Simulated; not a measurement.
SiSbH4Cl at 2 levels of theory: results, times and hardware

SiSbH4Cl has 7 atoms, and is taken here with a charge of +1 and with spin multiplicity 2. A run at the PBE0/def2-TZVPD level (181 basis functions) needed 11 s, on 2 threads of an Arm Neoverse V1. Every run below took under a minute.

Neighbour distances: Si–Sb 2.58 Å, Si–Cl 2.08 Å, Sb–H 1.72 Å, Si–H 1.49 Å. Single point, computed with an electronic-structure code. Settings: def2-TZVPD (181 functions); unrestricted; core potential. PBE0 took 11 s on 2 threads of an Arm Neoverse V1. Result: energy −991.80260 hartree.

Another geometry was used too. Neighbour distances: Si–Sb 2.60 Å, Si–Cl 2.03 Å, Sb–H 1.67 Å, Si–H 1.42 to 1.50 Å. The geometry need not be a minimum. Single point, run with an electronic-structure code. Settings: def2-mTZVP (92 functions); unrestricted; core potential. B3LYP5 took 3.3 s on 2 threads of an Arm Neoverse V1. Result: energy −991.95504 hartree.

The PBE0/def2-TZVPD run was launched with:
    dft run input.yaml --threads 2 --pin off --max-ram 5220MiB --events-out events.jsonl --progress --plain --runs-dir runs

Times are wall-clock times, each measured once on a host shared with other jobs, which makes it rough. The program was a development build of December 2026, and later builds may differ in speed. Unless noted, its times include a search for a lower state from other starts. The results hold for the settings shown, and need not be converged.
